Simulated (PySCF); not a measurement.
# What revPBE and PBE0 cost for C7H7ClO

C7H7ClO (SMILES C#CCC(=CCl)C(C)=O) has 16 atoms, and is taken here as neutral and with spin multiplicity 1. An NMR calculation at the PBE0/pcSseg-1 level (195 basis functions) finished in 49 s in PySCF, on 1 thread of an Arm Neoverse N1. Every run below took under five minutes.

Neighbour distances: C–Cl 1.72 Å, C–O 1.21 Å, C–C 1.20 to 1.51 Å, C–H 1.05 to 1.09 Å. NMR calculations, run with PySCF 2.14.0 (with in-house routines). Settings: pcSseg-1 (195 functions); density fitting. Hardware for each run: 1 thread of an Arm Neoverse N1.

| Method | Mean C shielding (ppm) | Mean H shielding (ppm) | HOMO–LUMO gap (eV) | Wall time | Notes |
| --- | --- | --- | --- | --- | --- |
| revPBE | 83.3 | 28.51 | 3.42 | 74 s | also field gradients and a triplet excitation |
| PBE0 | 84.8 | 28.45 | 5.98 | 49 s |  |

No cost ratio is given, since the runs differ in settings.

Each time is the wall time of a single run on a shared host, where other jobs can slow it. Results belong to these settings; their convergence is not shown here.
